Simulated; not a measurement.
# Si48C47PH: results and run times by method

The system is a supercell of composition Si48C47PH. A run at the HSE06 level (97 atoms, 1×1×1 shifted k mesh) finished in 47 s, on one NVIDIA H100 GPU and 2 threads of an AMD EPYC 7R13 (Zen 3).

Cell: 97 atoms, edges of 9.234, 10.663 and 10.076 Å, angles of 90°, 10.23 Å³ per atom. Single points with forces and populations, computed with an electronic-structure code. Settings: no spin polarisation.

| Method | Basis | k mesh | Gap (eV) | Largest force (eV/Å) | Wall time | Hardware | Notes |
| --- | --- | --- | --- | --- | --- | --- | --- |
| PBE | PAW, 420 eV | 1×1×1 shifted | 2.11 | 0.072 | 3.3 s | 1 × NVIDIA H100 + 4 threads, AMD EPYC 7R13 (Zen 3) | symmetry off; also analysis of states |
| PBEsol | PAW, 420 eV | 2×2×2 shifted | 1.92 | 0.060 | 3.3 s | 1 × NVIDIA H100 + 4 threads, AMD EPYC 7R13 (Zen 3) | also stress |
| r²SCAN | PAW, 500 eV | 1×1×1 shifted | 2.47 | 0.258 | 5.8 s | 1 × NVIDIA H100 + 4 threads, AMD EPYC 7R13 (Zen 3) | symmetry off; also analysis of states |
| HSE06 | PAW, 420 eV | 1×1×1 shifted | – | 0.158 | 47 s | 1 × NVIDIA H100 + 2 threads, AMD EPYC 7R13 (Zen 3) | symmetry off; also analysis of states |

No ratio to PBE is drawn for r²SCAN or HSE06, since the runs differ in hardware or settings. At one k point in this cell, the results of HSE06 may be off.

The HSE06 run was launched with `dft run in.yaml --threads 2 --pin off --max-ram 30400MiB --runs-dir r --events-out ev --progress --plain --backend cuda --devices 0, --max-vram 18GiB`.

Each time is the wall time of a single run on a host shared with other jobs, which makes it rough. Other jobs may have used the GPU too. The program was a development build of December 2026, and later builds may differ in speed. Gaps lie between the cell's highest filled and lowest empty level on the k mesh. The results hold for the settings shown, and need not be converged.
